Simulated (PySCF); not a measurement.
# The cost of calculations on C5H12GeSi

C5H12GeSi (SMILES CC[SiH](C)C#[C][GeH3]) has 19 atoms, and is taken here as neutral and with spin multiplicity 1. An NMR calculation at the PBE0/pcSseg-1 level (210 basis functions) took 68 s in PySCF, on 1 thread of an Arm Neoverse N1. Every run below took under five minutes.

Neighbour distances include: Ge–C 1.90 Å, Si–C 1.85 to 1.88 Å, C–C 1.22 to 1.53 Å, Ge–H 1.54 Å. NMR calculations, run with PySCF 2.14.0 (with in-house routines). Settings: pcSseg-1 (210 functions); density fitting. Each one ran with 1 thread of an Arm Neoverse N1.

| Method | Mean C shielding (ppm) | Mean H shielding (ppm) | HOMO–LUMO gap (eV) | Wall time | Notes |
| --- | --- | --- | --- | --- | --- |
| KT3 | 136.6 | 29.48 | 5.49 | 76 s |  |
| PBE0 | 134.5 | 29.37 | 7.52 | 68 s | continuum solvent, chloroform |

No ratio is drawn from the two times, since the runs differ in settings.

Each time is the wall time of a single run on a shared host, where other jobs can slow it. Results belong to these settings; their convergence is not shown here.
